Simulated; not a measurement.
# Timings for C3H10BNSi: wPBEh and ωB97M-V

C3H10BNSi has 16 atoms, and is taken here with a charge of +1 and with spin multiplicity 2. A run at the ωB97M-V/def2-TZVPP level (337 basis functions) finished in 28 s, on 4 threads of an Arm Neoverse V2.

Neighbour distances include: Si–N 1.77 Å, Si–C 1.86 Å, C–N 1.40 Å, B–N 1.41 Å. Single point with forces, run with an electronic-structure code. Settings: def2-SVP (138 functions); unrestricted. wPBEh took 3.9 s on 4 threads of an Arm Neoverse V2. Result: energy −488.55728 hartree.

Another geometry was used too. Neighbour distances include: Si–N 1.63 Å, Si–C 2.03 Å, C–N 1.21 Å, B–N 1.71 Å. No bond of normal length joins C3H9BNSi and H, which come within 1.47 Å. The geometry need not be a minimum. Single point with forces, computed with an electronic-structure code. Settings: def2-TZVPP (337 functions); unrestricted. ωB97M-V took 28 s on 4 threads of an Arm Neoverse V2. Result: energy −488.80533 hartree.

The ωB97M-V/def2-TZVPP run was launched with `dft run in.yaml --threads 4 --pin off --events-out ev --progress --plain --max-ram 11315MiB`.

Each time is the wall time of a single run on a host shared with other jobs, which makes it rough. The program was a development build of December 2026, and later builds may differ in speed. Unless noted, its times include a search for a lower state from other starts. Results belong to these settings; their convergence is not shown here.
